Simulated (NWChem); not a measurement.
# The cost of calculations on CH4ClN3Si

CH4ClN3Si (SMILES N#C[Si](N)(N)Cl) has 10 atoms, and is taken here as neutral and with spin multiplicity 1. A run at the B3LYP/6-31G* level needed 42 s in NWChem, on 1 thread of an Intel Xeon Platinum 8488C (Sapphire Rapids).

Neighbour distances include: Si–Cl 2.05 Å, Si–N 1.68 to 1.69 Å, Si–C 1.86 Å, C–N 1.15 Å. Single points with forces, computed with NWChem 7.3.0. Hardware for each run: 1 thread of an Intel Xeon Platinum 8488C (Sapphire Rapids).

| Method | Basis | Energy (hartree) | HOMO–LUMO gap (eV) | Dipole (D) | Wall time | Notes |
| --- | --- | --- | --- | --- | --- | --- |
| HF | 3-21G (70 functions) | −947.24424 | 15.86 | 4.32 | 6.9 s |  |
| B3LYP | 6-31G* | −954.56436 | – | – | 42 s | Cartesian functions |

No ratio is drawn from the two times, since the runs differ in settings.

The B3LYP/6-31G* run was launched with `nwchem geom.nw > geom.out`.

Times are wall-clock times, each measured once on a shared host, where other jobs can slow it. The results hold for the settings shown, and need not be converged.
